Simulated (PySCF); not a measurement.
# What B97-2 and PBE0 cost for C9H18Ge

C9H18Ge (SMILES C=C[CH2][GeH]1[CH2]C[C]1(C)CC) has 28 atoms, and is taken here as neutral and with spin multiplicity 1. An NMR calculation at the PBE0/pcSseg-1 level (284 basis functions) finished in 6.1 min in PySCF, on 1 thread of an Intel Xeon at 2.5 GHz. Every run below took under ten minutes.

Neighbour distances: Ge–C 1.97 to 2.00 Å, C–C 1.34 to 1.56 Å, Ge–H 1.55 Å, C–H 1.09 to 1.11 Å. NMR calculations, computed with PySCF 2.14.0 (with in-house routines). Settings: pcSseg-1 (284 functions); density fitting. Each run used 1 thread of an Intel Xeon at 2.5 GHz.

| Method | Mean C shielding (ppm) | Mean H shielding (ppm) | HOMO–LUMO gap (eV) | Wall time | Notes |
| --- | --- | --- | --- | --- | --- |
| B97-2 | 133.3 | 29.13 | 6.68 | 4.5 min |  |
| PBE0 | 133.5 | 29.02 | 6.96 | 6.1 min | also field gradients and fields on a grid |

No ratio is drawn from the two times, since the runs differ in settings.

Times are wall-clock times, each measured once on a shared host, where other jobs can slow it. The results hold for the settings shown, and need not be converged.
